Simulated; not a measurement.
# How long does PBE0 take for C10H24Sn?

C10H24Sn has 35 atoms, and is taken here with a charge of +1 and with spin multiplicity 2. A run at the PBE0-D4/def2-SVP level (286 basis functions) finished in 18 s, on 4 threads of an AMD EPYC 9R45 (Zen 5).

Neighbour distances: Sn–C 2.19 Å, C–C 1.53 to 1.54 Å, C–H 1.11 Å. Single points, computed with an electronic-structure code. Settings: def2-SVP (286 functions); unrestricted; no search from other starts; core potential. Hardware for each run: 4 threads of an AMD EPYC 9R45 (Zen 5).
- PBE-D4 (started from an earlier run): 4.7 s; energy −608.66129 hartree
- PBE0-D4: 18 s; energy −608.74401 hartree
- r²SCAN0-D4 (started from an earlier run): 79 s; energy −608.97328 hartree

No ratio to PBE-D4 is drawn for PBE0-D4 or r²SCAN0-D4, because of different settings or a start from an earlier run.

The PBE0-D4 run was launched with `dft run in.yaml --threads 4 --pin off --events-out ev --progress --plain --max-ram 6963MiB`.

Times are wall-clock times, each measured once on a host shared with other jobs, which makes it rough. The program was a development build of December 2026, and later builds may differ in speed. Results belong to these settings; their convergence is not shown here.
